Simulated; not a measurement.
# C2H8BNNa at 2 levels of theory: results, times and hardware

C2H8BNNa has 13 atoms, and is taken here with a charge of +1 and with spin multiplicity 1. A run at the r²SCAN-D4/def2-SVP level (111 basis functions) needed 2.4 s, on 2 threads of an Arm Neoverse V1.

Neighbour distances include: Na–B 2.98 Å, C–N 1.45 Å, B–N 1.36 Å, Na–H 1.83 Å. Single points, computed with an electronic-structure code. Hardware for each run: 2 threads of an Arm Neoverse V1.
- r²SCAN-D4 (def2-SVP, 111 functions; no search from other starts): 2.4 s; energy −322.44264 hartree
- HF (STO-3G, 37 functions): 0.16 s; energy −317.42379 hartree

No cost ratio is given, since the runs differ in settings.

The r²SCAN-D4/def2-SVP run was launched with `dft run input.yaml --threads 2 --pin off --max-ram 4350MiB --events-out events.jsonl --progress --plain --runs-dir runs`.

Each time is the wall time of a single run on a shared host, where other jobs can slow it. The times of the program are those of a development build of December 2026. Unless noted, its times include a search for a lower state from other starts. The results hold for the settings shown, and need not be converged.
